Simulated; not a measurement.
# Ni3H4 at 9 levels of theory: results, times and hardware

Ni3H4 has 7 atoms, and is taken here as neutral and with spin multiplicity 3, which need not be its ground state. A run at the RPA@PBE/def2-TZVP level (159 basis functions) finished in 12 s, on 4 threads of an Arm Neoverse V2, building on an earlier run.

Neighbour distances: Ni–Ni 2.19 to 2.27 Å, Ni–H 1.63 to 1.80 Å. Single points, run with an electronic-structure code. Settings: unrestricted; no search from other starts. Each one ran with 4 threads of an Arm Neoverse V2.

| Method | Basis | Energy (hartree) | Correlation energy (hartree) | Wall time | Notes |
| --- | --- | --- | --- | --- | --- |
| PBE-D4 | def2-TZVP (159 functions) | −4526.72028 | – | 12 s | started from an earlier run |
| revPBE-D4 | def2-TZVP (159 functions) | −4527.15419 | – | 13 s | started from an earlier run |
| r²SCAN-D4 | def2-TZVP (159 functions) | −4527.35962 | – | 31 s | started from an earlier run |
| HF | STO-3G (58 functions) | −4472.71397 | – | 2.2 s |  |
| B3LYP-D4 | def2-TZVP (159 functions) | −4527.51375 | – | 11 s | started from an earlier run |
| HSE06-D4 | def2-TZVP (159 functions) | −4526.62887 | – | 11 s | started from an earlier run |
| PBE0-D4 | def2-TZVP (159 functions) | −4526.64333 | – | 11 s | started from an earlier run |
| B2PLYP | def2-TZVP (159 functions) | −4526.68259 | – | 27 s | 15 frozen orbitals; started from an earlier run |
| RPA@PBE | def2-TZVP (159 functions) | −4525.11465 | −2.97208 | 12 s | 15 frozen orbitals; started from an earlier run |

No ratio to PBE-D4/def2-TZVP is drawn for the higher levels, because of a start from an earlier run. ⟨S²⟩ of the unrestricted determinant reaches 7.19, against 2.00 for a pure spin state.

The RPA@PBE/def2-TZVP run was launched with `dft run in.yaml --threads 4 --pin off --events-out ev --progress --plain --max-ram 3916MiB`.

Each time is the wall time of a single run on a host shared with other jobs, which makes it rough. The times of the program are those of a development build of December 2026. The results hold for the settings shown, and need not be converged.
